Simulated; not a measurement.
ZnGeSiH5F at 2 levels of theory: results, times and hardware

ZnGeSiH5F has 9 atoms, and is taken here as neutral and with spin multiplicity 1. A run at the r²SCAN-D4/def2-SVP level (120 basis functions) took 2.5 s, on 2 threads of an Intel Xeon Platinum 8259CL (Cascade Lake).

Neighbour distances include: Zn–Ge 2.40 Å, Ge–Si 2.39 Å, Ge–F 2.18 Å, Zn–F 1.96 Å. Single points, computed with an electronic-structure code. Each one ran with 2 threads of an Intel Xeon Platinum 8259CL (Cascade Lake).

Method     Basis                     Energy (hartree)  HOMO–LUMO gap (eV)  Wall time  Notes
r²SCAN-D4  def2-SVP (120 functions)  −4247.95630       3.39                2.5 s      no search from other starts
HF         STO-3G (55 functions)     −4195.49154       –                   3.6 s

No cost ratio is given, since the runs differ in settings.

The r²SCAN-D4/def2-SVP run was launched with:
    dft run input.yaml --threads 2 --pin off --max-ram 4350MiB --events-out events.jsonl --progress --plain --runs-dir runs

Each time is the wall time of a single run on a host shared with other jobs, which makes it rough. The program was a development build of December 2026, and later builds may differ in speed. Unless noted, its times include a search for a lower state from other starts. Results belong to these settings; their convergence is not shown here.
